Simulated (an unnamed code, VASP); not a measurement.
# How long does r²SCAN take for PdAgF3?

The system is a crystal of composition PdAgF3. A relaxation of cell and atoms at the r²SCAN+rVV10 level (10 atoms, 6×6×6 k mesh) finished in 31 s in the unnamed code, on 4 threads of an Intel Xeon 6975P-C (Granite Rapids).

Starting cell: 10 atoms, space group R-3, edges of 5.568 Å, angles of 66.6°, 13.93 Å³ per atom. Relaxation of cell and atoms, computed with the unnamed code. Settings: plane waves to 500 eV with PAW; a 6×6×6 k mesh; no spin polarisation. r²SCAN+rVV10 took 31 s on 4 threads of an Intel Xeon 6975P-C (Granite Rapids). Result: relaxed volume 13.68 Å³/atom, gap 0.09 eV.

The cell is the same as at the start above. Single point with forces, stress and fields on a grid, computed with VASP 6.6.1. Settings: plane waves to 600 eV with PAW (Ag, F, Pd); a 6×6×6 k mesh; no spin polarisation; PBEsol. Result: gap 0.08 eV, pressure −0.4 GPa, largest force 0.011 eV/Å.

The r²SCAN+rVV10 run was launched with `dft run input.yaml --threads 4 --pin off --max-ram 4608MiB --backend cpu --events-out ev --progress --plain --runs-dir out`.

Times are wall-clock times, each measured once on a host shared with other jobs, which makes it rough. The times of the unnamed code are those of a development build of December 2026. Gaps are read on the k mesh, which can miss the band edges. The results hold for the settings shown, and need not be converged.
